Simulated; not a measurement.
C4H2N2OSe: results and run times by method

C4H2N2OSe (SMILES N#Cc1nc[se]c1O) has 10 atoms, and is taken here as neutral and with spin multiplicity 3, which need not be its ground state. A run at the PBE0/def2-SVPD level (200 basis functions) finished in 15 s, on 4 threads of an Arm Neoverse V1. Every run below took under a minute.

Neighbour distances include: C–Se 1.87 to 1.89 Å, C–O 1.33 Å, C–N 1.16 to 1.37 Å, C–C 1.38 to 1.43 Å. Single point, run with an electronic-structure code. Settings: def2-SVPD (200 functions); unrestricted. PBE0 took 15 s on 4 threads of an Arm Neoverse V1. Result: energy −2738.55294 hartree.

Another geometry was used too. Neighbour distances include: C–Se 1.88 to 1.91 Å, C–O 1.34 Å, C–N 1.15 to 1.36 Å, C–C 1.38 to 1.41 Å. Single point, run with an electronic-structure code. Settings: def2-SVP (140 functions); unrestricted; no search from other starts. r²SCAN-D4 took 4.2 s on 4 threads of an Arm Neoverse V1. Result: energy −2739.01201 hartree.

The PBE0/def2-SVPD run was launched with:
    dft run input.yaml --threads 4 --pin off --max-ram 7830MiB --events-out events.jsonl --progress --plain --runs-dir runs

Times are wall-clock times, each measured once on a host shared with other jobs, which makes it rough. The program was a development build of December 2026, and later builds may differ in speed. Unless noted, its times include a search for a lower state from other starts. The results hold for the settings shown, and need not be converged.
